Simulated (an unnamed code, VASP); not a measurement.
# What r²SCAN cost for BaMg2Sb2

The system is a crystal of composition BaMg2Sb2. A relaxation of cell and atoms at the r²SCAN+rVV10 level (5 atoms, 8×8×8 k mesh) needed 4.0 min in the unnamed code, on 2 threads of an Arm Neoverse V1.

Starting cell: 5 atoms, space group I4/mmm, edges of 7.926 Å, angles of 146.8°, 146.8° and 47.7°, 29.75 Å³ per atom. Relaxation of cell and atoms, computed with the unnamed code. Further output: fields on a grid. Settings: plane waves to 500 eV with PAW; an 8×8×8 k mesh; no spin polarisation. r²SCAN+rVV10 took 4.0 min on 2 threads of an Arm Neoverse V1. Result: relaxed volume 30.48 Å³/atom, gap 0.69 eV.

The cell is the same as at the start above. Single point with forces and stress, computed with VASP 6.6.1. Settings: plane waves to 600 eV with PAW (Ba_sv, Mg, Sb); a 6×6×6 k mesh; no spin polarisation; PBEsol. Result: gap 0.17 eV, pressure 0.3 GPa.

The r²SCAN+rVV10 run was launched with `dft run input.yaml --threads 2 --pin off --max-ram 2211MiB --backend cpu --events-out ev --progress --plain --runs-dir out`.

Times are wall-clock times, each measured once on a shared host, where other jobs can slow it. The unnamed code was a development build of December 2026, and later builds may differ in speed. Gaps are read on the k mesh, which can miss the band edges. Results belong to these settings; their convergence is not shown here.
